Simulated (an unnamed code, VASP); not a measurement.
# Si16Cl4 at 2 levels of theory: results, times and hardware

The system is a slab of composition Si16Cl4. A relaxation of the atoms at the r²SCAN level (20 atoms, 4×8×1 k mesh) finished in 4.3 min in the unnamed code, on 4 threads of an Intel Xeon Platinum 8259CL (Cascade Lake).

Starting cell: 20 atoms, edges of 7.699, 3.849 and 27.396 Å, angles of 90°. Relaxation of the atoms, computed with the unnamed code. Further output: fields on a grid. Settings: plane waves to 500 eV with PAW (an earlier set); a 4×8×1 k mesh; no spin polarisation. r²SCAN took 4.3 min on 4 threads of an Intel Xeon Platinum 8259CL (Cascade Lake). Result: gap 1.18 eV.

Another structure of this composition: 20 atoms, edges of 7.693, 3.847 and 27.389 Å, angles of 90°. Single point with forces and stress, run with VASP 6.6.1. Settings: plane waves to 400 eV with PAW (Cl, Si); a 4×8×1 k mesh; no spin polarisation; PBE with 1 MPI rank on an AMD EPYC (Zen 5). Result: gap 0.99 eV, largest force 0.043 eV/Å.

The r²SCAN run was launched with `dft run input.yaml --threads 4 --pin off --max-ram 10240MiB --backend cpu --events-out ev --progress --plain --runs-dir out`.

Each time is the wall time of a single run on a host shared with other jobs, which makes it rough. The unnamed code was a development build of December 2026, and later builds may differ in speed. Gaps lie between the cell's highest filled and lowest empty level on the k mesh. The results hold for the settings shown, and need not be converged.
